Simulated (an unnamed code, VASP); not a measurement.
# Si6Br2 at 3 levels of theory: results, times and hardware

The system is a slab of composition Si6Br2.

Cell: 8 atoms, edges of 3.842, 3.842 and 22.557 Å, angles of 90°, 90° and 120°. Single points with forces, populations and analysis of states, run with the unnamed code. Settings: a 4×4×1 k mesh; no spin polarisation. Each run used one NVIDIA GB300 GPU and 8 threads of an Arm Neoverse V2.

| Method | Basis | Gap (eV) | Largest force (eV/Å) |
| --- | --- | --- | --- |
| r²SCAN | PAW, 500 eV | 1.08 | 0.046 |
| HSE06 | PAW, 420 eV | 1.52 | 0.076 |

The cell is the same as above. Single points with forces and stress, run with VASP 6.6.1. Settings: no spin polarisation. Each one ran with 1 MPI rank on an AMD EPYC (Zen 5).

| Method | Basis | k mesh | Gap (eV) | Largest force (eV/Å) | Wall time | Notes |
| --- | --- | --- | --- | --- | --- | --- |
| PBEsol | PAW (Br, Si), 400 eV | 6×6×1 | 0.75 | 0.046 | 3.1 min | also fields on a grid |
| r²SCAN | PAW (Br, Si), 440 eV | 4×4×1 | 1.09 | 0.047 | 5.6 min |  |
| HSE06 | PAW (Br, Si), 400 eV | 4×4×1 | 1.54 | 0.101 | 22 min |  |

No ratio to PBEsol is drawn for r²SCAN or HSE06, since the runs differ in settings. The times of r²SCAN and HSE06 include a first step with PBE, which took 93 s and 80 s.

The HSE06 (unnamed code) run was launched with `dft run in.yaml --threads 8 --pin off --max-ram 118750MiB --runs-dir r --events-out ev --progress --plain --backend cuda --devices 0,`.

Times are wall-clock times, each measured once on a host shared with other jobs, which makes it rough. The unnamed code was a development build of December 2026. Gaps lie between the cell's highest filled and lowest empty level on the k mesh. The results hold for the settings shown, and need not be converged.
